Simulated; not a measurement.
# Timings for C5H2O5PW: PBE, MP2 and more

C5H2O5PW has 14 atoms, and is taken here with a charge of −1 and with spin multiplicity 3, which need not be its ground state. A run at the MP2/def2-SVPD level (290 basis functions) finished in 47 s, on 4 threads of an Arm Neoverse V1, building on an earlier run.

Neighbour distances: W–P 2.55 Å, W–C 2.02 to 2.10 Å, C–O 1.18 Å, P–H 1.45 Å. Single points, run with an electronic-structure code. Settings: unrestricted; no search from other starts; core potential; started from an earlier run. Hardware for each run: 4 threads of an Arm Neoverse V1.
- PBE-D4 (def2-SVP, 200 functions): 11 s; energy −975.21900 hartree
- r²SCAN-D4 (def2-SVP, 200 functions): 23 s; energy −975.62839 hartree
- HF (def2-SVP, 200 functions): 13 s; energy −971.40766 hartree
- B3LYP-D4 (def2-SVP, 200 functions): 15 s; energy −975.94782 hartree
- PBE0-D4 (def2-SVP, 200 functions): 14 s; energy −975.13442 hartree
- MP2 (def2-SVPD, 290 functions; 15 frozen orbitals): 47 s; energy −973.60729 hartree, correlation energy −2.15491 hartree

No ratio to PBE-D4/def2-SVP is drawn for the higher levels, because of different settings or a start from an earlier run. The highest filled level lies above zero in at least one run, where the extra charge is then held only by the finite basis.

The MP2/def2-SVPD run was launched with `dft run in.yaml --threads 4 --pin off --events-out ev --progress --plain --max-ram 6963MiB`.

Each time is the wall time of a single run on a host shared with other jobs, which makes it rough. The times of the program are those of a development build of December 2026. Results belong to these settings; their convergence is not shown here.
